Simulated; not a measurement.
# C3H12GaN at 11 levels of theory: results, times and hardware

C3H12GaN (SMILES C[NH2+][GaH-]([CH3])[CH3]) has 17 atoms, and is taken here as neutral and with spin multiplicity 1. A run at the CCSD(T)/def2-SVP level (148 basis functions) took 16 s, on 8 threads of an Arm Neoverse V2.

Neighbour distances include: Ga–N 2.16 Å, Ga–C 1.99 Å, C–N 1.46 Å, Ga–H 1.59 Å. Single points, computed with an electronic-structure code. Hardware for each run: 8 threads of an Arm Neoverse V2.

| Method | Basis | Energy (hartree) | Correlation energy (hartree) | HOMO–LUMO gap (eV) | Dipole (D) | Wall time | Notes |
| --- | --- | --- | --- | --- | --- | --- | --- |
| LDA | def2-TZVPP (340 functions) | −2096.56729 | – | 5.07 | – | 1.3 s |  |
| BLYP-D4 | def2-TZVPP (340 functions) | −2101.21783 | – | 4.90 | – | 2.2 s |  |
| B97M-V | def2-TZVPP (340 functions) | −2100.85671 | – | 5.55 | – | 8.5 s |  |
| r²SCAN-D4 | def2-TZVPP (340 functions) | −2101.11409 | – | 5.98 | 4.66 | 4.4 s | also forces |
| HSE06-D4 | def2-TZVPP (340 functions) | −2100.75643 | – | 6.35 | – | 3.4 s |  |
| PBE0-D4 | def2-TZVPP (340 functions) | −2100.76921 | – | 7.12 | – | 3.1 s |  |
| ωB97X-V | def2-TZVPP (340 functions) | −2101.00470 | – | 11.34 | – | 7.5 s |  |
| PBE-QIDH | def2-TZVPP (340 functions) | −2100.40502 | – | – | – | 6.5 s | 13 frozen orbitals |
| MP2 | def2-TZVPP (340 functions) | −2099.38284 | −1.01706 | – | – | 4.1 s | 13 frozen orbitals |
| RPA@PBE | def2-TZVPP (340 functions) | −2099.98942 | −1.69127 | – | – | 6.5 s | 13 frozen orbitals |
| CCSD(T) | def2-SVP (148 functions) | −2098.85820 | −0.93660 | – | – | 16 s | 13 frozen orbitals |

On like hardware and at like settings, PBE-QIDH/def2-TZVPP took about 5.0 times as long as LDA/def2-TZVPP, MP2/def2-TZVPP about 3.1 times and RPA@PBE/def2-TZVPP about 5.0 times. No ratio to LDA/def2-TZVPP is drawn for r²SCAN-D4/def2-TZVPP or CCSD(T)/def2-SVP, since the runs differ in settings.

The CCSD(T)/def2-SVP run was launched with `dft run in.yaml --threads 8 --pin off --events-out ev --progress --plain --max-ram 18278MiB`.

Each time is the wall time of a single run on a host shared with other jobs, which makes it rough. The times of the program are those of a development build of December 2026. Unless noted, its times include a search for a lower state from other starts. Results belong to these settings; their convergence is not shown here.
